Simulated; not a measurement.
Zn3Sn: results and run times by method

The system is a crystal of composition Zn3Sn. A relaxation of cell and atoms at the r²SCAN level (4 atoms, 16×16×16 k mesh) finished in 9.2 min, on 1 thread of a virtual AMD Turin (Zen 5). Every run below took under ten minutes.

Starting cell: 4 atoms, space group I4/mmm, edges of 5.258 Å, angles of 133.6°, 133.6° and 67.8°, 18.75 Å³ per atom. Relaxations of cell and atoms, run with an electronic-structure code. Settings: a 16×16×16 k mesh; no spin polarisation.

Method  Basis        Relaxed volume (Å³/atom)  Gap (eV)  Wall time  Hardware
PBE     PAW, 420 eV  18.66                     none      2.5 min    1 thread, Intel Xeon 6975P-C (Granite Rapids)
r²SCAN  PAW, 500 eV  17.60                     none      9.2 min    1 thread, virtual AMD Turin (Zen 5)

No cost ratio is given, since the runs differ in hardware and settings.

The r²SCAN run was launched with:
    dft run input.yaml --threads 1 --pin off --max-ram 3072MiB --backend cpu --events-out ev --progress --plain --runs-dir out

Times are wall-clock times, each measured once on a shared host, where other jobs can slow it. The times of the program are those of a development build of December 2026. Results belong to these settings; their convergence is not shown here.
